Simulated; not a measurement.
# Timings for C3HBr: PBE, CCSD(T) and more

C3HBr (SMILES BrC1=C=C1) has 5 atoms, and is taken here as neutral and with spin multiplicity 1. A run at the CCSD(T)/def2-TZVPP level (155 basis functions) needed 15 s, on 2 threads of an Intel Xeon Platinum 8259CL (Cascade Lake). Every run below took under a minute.

Neighbour distances: C–Br 1.83 Å, C–C 1.32 to 1.42 Å, C–H 1.08 Å. Single points, run with an electronic-structure code. Settings: def2-TZVPP (155 functions). Hardware for each run: 2 threads of an Intel Xeon Platinum 8259CL (Cascade Lake).

| Method | Energy (hartree) | Correlation energy (hartree) | HOMO–LUMO gap (eV) | Wall time | Notes |
| --- | --- | --- | --- | --- | --- |
| PBE-D4 | −2688.42645 | – | – | 1.6 s |  |
| r²SCAN-D4 | −2688.87085 | – | – | 2.6 s |  |
| B3LYP-D4 | −2688.98968 | – | – | 2.4 s |  |
| PBE0-D4 | −2688.52011 | – | 5.81 | 2.5 s |  |
| ωB97M-V | −2688.77580 | – | – | 6.5 s |  |
| CCSD(T) | −2687.24689 | −0.75035 | – | 15 s | 12 frozen orbitals |

On like hardware and at like settings, r²SCAN-D4 took about 1.7 times as long as PBE-D4, ωB97M-V about 4.2 times and CCSD(T) about 9.7 times.

The CCSD(T) run was launched with `dft run in.yaml --threads 2 --pin off --events-out ev --progress --plain --max-ram 4352MiB`.

Times are wall-clock times, each measured once on a host shared with other jobs, which makes it rough. The program was a development build of December 2026, and later builds may differ in speed. Unless noted, its times include a search for a lower state from other starts. The results hold for the settings shown, and need not be converged.
